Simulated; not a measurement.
Timings for C2H5N3: PBE and CAM-B3LYP

C2H5N3 (SMILES NC1=C(N)N1) has 10 atoms, and is taken here as neutral and with spin multiplicity 1. A geometry optimisation at the CAM-B3LYP/6-31G level (55 basis functions) needed 75 s, on 1 thread of an Arm Neoverse V2. Every run below took under five minutes.

Neighbour distances at the start: C–N 1.26 to 1.39 Å, C–C 1.28 Å, N–H 1.00 to 1.09 Å. Geometry optimisations, run with an electronic-structure code.

Method     Basis                       Energy (hartree)  Dipole (D)  Wall time  Hardware                    Notes
PBE-D4     def2-mTZVP (110 functions)  −243.14391        3.66        19 s       2 threads, Arm Neoverse V1
CAM-B3LYP  6-31G (55 functions)        −243.19751        1.19        75 s       1 thread, Arm Neoverse V2   no search from other starts

No cost ratio is given, since the runs differ in hardware and settings.

The CAM-B3LYP/6-31G run was launched with:
    dft run input.yaml --threads 1 --pin off --max-ram 2048MiB --backend cpu --events-out ev --progress --plain --runs-dir out

Times are wall-clock times, each measured once on a shared host, where other jobs can slow it. The program was a development build of December 2026, and later builds may differ in speed. Unless noted, its times include a search for a lower state from other starts. The results hold for the settings shown, and need not be converged.
